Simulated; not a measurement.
# GeBr3Cl: results and run times by method

GeBr3Cl has 5 atoms, and is taken here with a charge of −1 and with spin multiplicity 2. A run at the PBE0/def2-SVPD level (188 basis functions) finished in 13 s, on 2 threads of an Intel Xeon Platinum 8259CL (Cascade Lake). Every run below took under a minute.

Neighbour distances: Ge–Br 2.28 Å, Ge–Cl 2.14 Å. Single point, computed with an electronic-structure code. Settings: def2-SVPD (188 functions); unrestricted; no search from other starts. PBE0 took 13 s on 2 threads of an Intel Xeon Platinum 8259CL (Cascade Lake). Result: energy −10257.26933 hartree.

Another geometry was used too. Neighbour distances: Ge–Br 2.28 Å, Ge–Cl 2.12 Å. Single point with forces, run with an electronic-structure code. Settings: def2-mTZVP (166 functions); unrestricted. BLYP-D3(BJ)-ATM took 1.9 s on 4 threads of an Intel Xeon 6975P-C (Granite Rapids). Result: energy −10260.03557 hartree.

The PBE0/def2-SVPD run was launched with `dft run input.yaml --threads 2 --pin off --max-ram 6090MiB --events-out events.jsonl --progress --plain --runs-dir runs`.

Each time is the wall time of a single run on a shared host, where other jobs can slow it. The times of the program are those of a development build of December 2026. Unless noted, its times include a search for a lower state from other starts. The results hold for the settings shown, and need not be converged.
